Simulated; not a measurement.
# Al46Ge2O72: results and run times by method

The system is a supercell of composition Al46Ge2O72 with a charge of +2 per cell. A run at the HSE06 level (120 atoms, 1×1×1 k mesh) finished in 38 s, on one NVIDIA H100 GPU and 4 threads of an AMD EPYC 7R13 (Zen 3). Every run below took under a minute.

Cell: 120 atoms, edges of 9.548, 9.548 and 13.014 Å, angles of 90°, 90° and 120°, 8.56 Å³ per atom. Single points with forces, populations and analysis of states, run with an electronic-structure code. Settings: no spin polarisation. Each one ran with one NVIDIA H100 GPU and 4 threads of an AMD EPYC 7R13 (Zen 3).

| Method | Basis | k mesh | Gap (eV) | Largest force (eV/Å) | Wall time | Notes |
| --- | --- | --- | --- | --- | --- | --- |
| PBE | PAW, 420 eV | 1×1×1 shifted | 5.35 | 0.169 | 5.0 s | symmetry off |
| PBEsol | PAW, 420 eV | 1×1×1 | 4.97 | 0.054 | 5.1 s |  |
| r²SCAN | PAW, 500 eV | 1×1×1 shifted | 6.07 | 0.195 | 9.4 s | symmetry off |
| HSE06 | PAW, 420 eV | 1×1×1 | 6.93 | 0.327 | 38 s |  |

No ratio to PBE is drawn for r²SCAN or HSE06, since the runs differ in settings. The gap is 1.96 eV wider with HSE06 than with PBEsol.

The HSE06 run was launched with `dft run in.yaml --threads 4 --pin off --max-ram 38950MiB --runs-dir r --events-out ev --progress --plain --backend cuda --devices 0, --max-vram 37GiB`.

Each time is the wall time of a single run on a shared host, where other jobs can slow it. Other jobs may have used the GPU too. The times of the program are those of a development build of December 2026. Gaps lie between the cell's highest filled and lowest empty level on the k mesh. The 1×1×1 mesh is coarse, and a denser one would cost more. Results belong to these settings; their convergence is not shown here.
